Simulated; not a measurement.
# Timings for CH2NaO: PBE and PBE0

CH2NaO has 5 atoms, and is taken here with a charge of −1 and with spin multiplicity 1. A geometry optimisation at the PBE0-D4/def2-SVP level (53 basis functions) finished in 2.9 min, on 1 thread of an Intel Xeon Platinum 8259CL (Cascade Lake).

Neighbour distances at the start: Na–C 2.56 Å, C–O 1.53 Å, O–H 0.96 to 0.99 Å. Geometry optimisation, run with an electronic-structure code. Settings: def2-SVP (53 functions); unrestricted. PBE0-D4 took 2.9 min on 1 thread of an Intel Xeon Platinum 8259CL (Cascade Lake). Result: energy −276.21245 hartree.

⟨S²⟩ of the unrestricted determinant reaches 0.99, against 0.00 for a pure spin state.

Neighbour distances at the start: Na–C 2.53 Å, C–O 1.37 Å, O–H 0.96 to 0.97 Å. Geometry optimisation, run with an electronic-structure code. Settings: def2-SVPD (77 functions). PBE-D4 took 60 s on 2 threads of an Intel Xeon Platinum 8259CL (Cascade Lake). Result: energy −276.37322 hartree.

The PBE0-D4/def2-SVP run was launched with `dft run input.yaml --threads 1 --pin off --max-ram 2048MiB --backend cpu --events-out ev --progress --plain --runs-dir out`.

Times are wall-clock times, each measured once on a shared host, where other jobs can slow it. The times of the program are those of a development build of December 2026. Unless noted, its times include a search for a lower state from other starts. The results hold for the settings shown, and need not be converged.
